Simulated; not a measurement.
# What HF and r²SCAN cost for CH4Na2Si

CH4Na2Si has 8 atoms, and is taken here as neutral and with spin multiplicity 1. A run at the r²SCAN-D4/def2-SVP level (82 basis functions) needed 7.0 s, on 2 threads of an Intel Xeon at 2.5 GHz (Skylake/Cascade Lake).

Neighbour distances include: Na–Si 2.88 to 3.21 Å, Na–Na 2.97 Å, Si–C 1.79 Å, Na–C 2.53 Å. Single points, computed with an electronic-structure code. Hardware for each run: 2 threads of an Intel Xeon at 2.5 GHz (Skylake/Cascade Lake).
- r²SCAN-D4 (def2-SVP, 82 functions; no search from other starts): 7.0 s; energy −654.18670 hartree
- HF (STO-3G, 36 functions): 1.8 s; energy −644.90022 hartree

No cost ratio is given, since the runs differ in settings.

The r²SCAN-D4/def2-SVP run was launched with `dft run input.yaml --threads 2 --pin off --max-ram 4350MiB --events-out events.jsonl --progress --plain --runs-dir runs`.

Each time is the wall time of a single run on a host shared with other jobs, which makes it rough. The times of the program are those of a development build of December 2026. Unless noted, its times include a search for a lower state from other starts. The results hold for the settings shown, and need not be converged.
